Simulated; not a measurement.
# HfF at 14 levels of theory: results, times and hardware

HfF has 2 atoms, and is taken here with a charge of +1 and with spin multiplicity 1. A run at the CCSD(T)/def2-QZVPP level (138 basis functions) took 12 s, on one NVIDIA H100 GPU and 2 threads of an AMD EPYC 7R13 (Zen 3). Every run below took under a minute.

Neighbour distances: Hf–F 1.82 Å. Single points, run with an electronic-structure code. Settings: core potential.

| Method | Basis | Energy (hartree) | Correlation energy (hartree) | Wall time | Hardware | Notes |
| --- | --- | --- | --- | --- | --- | --- |
| PBE | def2-SVP (46 functions) | −147.41283 | – | 6.0 s | 1 thread, Intel Xeon 6975P-C (Granite Rapids) | unrestricted |
| r²SCAN | def2-SVP (46 functions) | −147.46341 | – | 14 s | 1 thread, Intel Xeon 6975P-C (Granite Rapids) | unrestricted |
| HF | def2-SVP (46 functions) | −146.58941 | – | 0.84 s | 1 thread, Intel Xeon 6975P-C (Granite Rapids) | unrestricted |
| B3LYP | def2-SVP (46 functions) | −147.50275 | – | 2.5 s | 1 thread, Intel Xeon 6975P-C (Granite Rapids) | unrestricted |
| PBE0 | def2-SVP (46 functions) | −147.37377 | – | 2.4 s | 1 thread, Intel Xeon 6975P-C (Granite Rapids) | unrestricted |
| ωB97M-V | def2-SVP (46 functions) | −147.38398 | – | 13 s | 1 thread, Intel Xeon 6975P-C (Granite Rapids) | unrestricted |
| B2PLYP | def2-SVP (46 functions) | −147.24557 | – | 3.2 s | 1 thread, Intel Xeon 6975P-C (Granite Rapids) | 5 frozen orbitals; unrestricted |
| RPA@PBE | def2-SVP (46 functions) | −146.93314 | −0.37590 | 8.5 s | 1 thread, Intel Xeon 6975P-C (Granite Rapids) | 5 frozen orbitals; unrestricted |
| CCSD(T) | def2-SVP (46 functions) | −146.83228 | −0.26273 | 0.75 s | 1 thread, Intel Xeon 6975P-C (Granite Rapids) | 5 frozen orbitals |
| CCSD(T) | def2-QZVPP (138 functions) | −147.08182 | −0.36296 | 12 s | 1 × NVIDIA H100 + 2 threads, AMD EPYC 7R13 (Zen 3) | 5 frozen orbitals |
| CCSDT | def2-SVP (46 functions) | −146.83276 | −0.26329 | 16 s | 1 thread, Intel Xeon 6975P-C (Granite Rapids) | 5 frozen orbitals; density fitting; also forces |
| CCSDT(Q) | def2-SVP (46 functions) | −146.83305 | −0.24364 | 28 s | 1 thread, Intel Xeon 6975P-C (Granite Rapids) | 5 frozen orbitals; unrestricted |

No ratio to PBE/def2-SVP is drawn for the higher levels, because of different hardware or settings or searches for a lower state. ⟨S²⟩ of the unrestricted determinant reaches 0.89, against 0.00 for a pure spin state. The T1 diagnostic reaches 0.050, so coupled cluster is less dependable here than usual.

Neighbour distances at the start: Hf–F 1.79 Å. Geometry optimisations, run with an electronic-structure code. Settings: def2-TZVPP (87 functions); core potential. Each run used 2 threads of an Intel Xeon Platinum 8259CL (Cascade Lake).

| Method | Energy (hartree) | Wall time | Notes |
| --- | --- | --- | --- |
| PBE-D4 | −147.53585 | 5.9 s |  |
| r²SCAN-D4 | −147.57563 | 10 s |  |
| B3LYP-D4 | −147.63095 | 4.4 s |  |
| B2PLYP | −147.46148 | 13 s | 1 frozen orbital |

No ratio to PBE-D4 is drawn for r²SCAN-D4, B3LYP-D4 or B2PLYP, because of possibly different numbers of steps.

The CCSD(T)/def2-QZVPP run was launched with `dft run in.yaml --threads 2 --pin off --events-out ev --progress --plain --max-ram 24576MiB --backend cuda --devices 0, --max-vram 18GiB`.

Each time is the wall time of a single run on a shared host, where other jobs can slow it. Other jobs may have used the GPU too. The times of the program are those of a development build of December 2026. Unless noted, its times include a search for a lower state from other starts. Results belong to these settings; their convergence is not shown here.
